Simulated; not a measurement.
# The cost of calculations on Ga3P

The system is a crystal of composition Ga3P. A run at the r²SCAN level (8 atoms, 12×12×4 k mesh) needed 47 s, on 1 thread of an Intel Xeon 6975P-C (Granite Rapids). Every run below took under a minute.

Cell: 8 atoms, space group P3m1, edges of 3.901, 3.901 and 12.620 Å, angles of 90°, 90° and 120°, 20.79 Å³ per atom. Single points with forces and stress, computed with an electronic-structure code. Settings: no spin polarisation. Each one ran with 1 thread of an Intel Xeon 6975P-C (Granite Rapids).
- PBE (plane waves to 420 eV with PAW; 6×6×2 mesh): 6.0 s; no gap, pressure 0.0 GPa, largest force 0.092 eV/Å
- r²SCAN (plane waves to 500 eV with PAW; 12×12×4 mesh): 47 s; no gap, pressure −2.5 GPa, largest force 0.133 eV/Å

No ratio is drawn from the two times, since the runs differ in settings.

The r²SCAN run was launched with `dft run input.yaml --threads 1 --pin off --max-ram 2560MiB --backend cpu --events-out ev --progress --plain --runs-dir out`.

Times are wall-clock times, each measured once on a shared host, where other jobs can slow it. The times of the program are those of a development build of December 2026. The results hold for the settings shown, and need not be converged.
